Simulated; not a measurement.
# Sr3PN: results and run times by method

The system is a crystal of composition Sr3PN. A relaxation of cell and atoms at the r²SCAN level (5 atoms, 8×8×8 k mesh) took 57 s, on 1 thread of an Arm Neoverse V2. Every run below took under a minute.

Starting cell: 5 atoms, space group Pm-3m, edges of 5.059 Å, angles of 90°, 25.90 Å³ per atom. Relaxations of cell and atoms, computed with an electronic-structure code. Settings: an 8×8×8 k mesh; no spin polarisation.
- PBE (plane waves to 420 eV with PAW): 29 s on 1 thread of an Arm Neoverse V1; relaxed volume 26.09 Å³/atom, gap 0.55 eV
- r²SCAN (plane waves to 500 eV with PAW): 57 s on 1 thread of an Arm Neoverse V2; relaxed volume 25.75 Å³/atom, gap 0.83 eV

No cost ratio is given, since the runs differ in hardware and settings.

The r²SCAN run was launched with `dft run input.yaml --threads 1 --pin off --max-ram 2560MiB --backend cpu --events-out ev --progress --plain --runs-dir out`.

Times are wall-clock times, each measured once on a host shared with other jobs, which makes it rough. The program was a development build of December 2026, and later builds may differ in speed. Gaps are read on the k mesh, which can miss the band edges. The results hold for the settings shown, and need not be converged.
